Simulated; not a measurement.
B6O9: results and run times by method

B6O9 has 15 atoms, and is taken here with a charge of −1 and with spin multiplicity 2. A run at the PBE0-D4/def2-TZVP level (465 basis functions) needed 69 s, on 4 threads of an Arm Neoverse V1. Every run below took under five minutes.

Neighbour distances: B–O 1.21 to 1.37 Å. Single points, run with an electronic-structure code. Settings: def2-TZVP (465 functions); unrestricted; no search from other starts. Each run used 4 threads of an Arm Neoverse V1.

Method     Energy (hartree)  Wall time  Notes
PBE-D4     −826.22591        44 s       started from an earlier run
revPBE-D4  −826.90234        48 s       started from an earlier run
PBE0-D4    −826.21458        69 s

No ratio to PBE-D4 is drawn for PBE0-D4, since the runs differ in settings. The highest filled level lies above zero in at least one run, where the extra charge is then held only by the finite basis.

The PBE0-D4 run was launched with:
    dft run in.yaml --threads 4 --pin off --events-out ev --progress --plain --max-ram 6963MiB

Each time is the wall time of a single run on a shared host, where other jobs can slow it. The program was a development build of December 2026, and later builds may differ in speed. Results belong to these settings; their convergence is not shown here.
